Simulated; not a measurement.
# The cost of calculations on K2N2H4

K2N2H4 has 8 atoms, and is taken here as neutral and with spin multiplicity 3, which need not be its ground state. A run at the PBE0-D4/def2-TZVP level (152 basis functions) needed 9.5 s, on 4 threads of an Intel Xeon at 2.5 GHz. Every run below took under a minute.

Neighbour distances: K–K 3.58 Å, K–N 2.65 Å, N–H 1.03 Å. Single points, run with an electronic-structure code. Settings: def2-TZVP (152 functions); unrestricted; no search from other starts. Each one ran with 4 threads of an Intel Xeon at 2.5 GHz.
- PBE-D4 (started from an earlier run): 5.5 s; energy −1311.19214 hartree
- r²SCAN-D4 (started from an earlier run): 11 s; energy −1311.61684 hartree
- PBE0-D4: 9.5 s; energy −1311.27266 hartree

No ratio to PBE-D4 is drawn for r²SCAN-D4 or PBE0-D4, because of different settings or a start from an earlier run.

The PBE0-D4 run was launched with `dft run in.yaml --threads 4 --pin off --events-out ev --progress --plain --max-ram 3916MiB`.

Times are wall-clock times, each measured once on a host shared with other jobs, which makes it rough. The program was a development build of December 2026, and later builds may differ in speed. Results belong to these settings; their convergence is not shown here.
